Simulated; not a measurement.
# How long does r²SCAN take for NaAlTe2?

The system is a crystal of composition NaAlTe2. A run at the r²SCAN level (4 atoms, 6×6×6 k mesh) needed 9.9 s, on 2 threads of an Arm Neoverse V2.

Cell: 4 atoms, space group R3m, edges of 8.587 Å, angles of 29.9°, 34.76 Å³ per atom. Single points with forces and stress, run with an electronic-structure code. Settings: a 6×6×6 k mesh; no spin polarisation. Each one ran with 2 threads of an Arm Neoverse V2.

| Method | Basis | Gap (eV) | Pressure (GPa) | Largest force (eV/Å) | Wall time | Notes |
| --- | --- | --- | --- | --- | --- | --- |
| PBE | PAW, 420 eV | none | 0.8 | 0.200 | 6.6 s | also bands on a path |
| r²SCAN | PAW, 500 eV | 0.19 | 0.0 | 0.004 | 9.9 s |  |

No ratio is drawn from the two times, since the runs differ in settings.

The r²SCAN run was launched with `dft run input.yaml --threads 2 --pin off --max-ram 2764MiB --backend cpu --events-out ev --progress --plain --runs-dir out`.

Each time is the wall time of a single run on a shared host, where other jobs can slow it. The times of the program are those of a development build of December 2026. Gaps are read on the k mesh, which can miss the band edges. The results hold for the settings shown, and need not be converged.
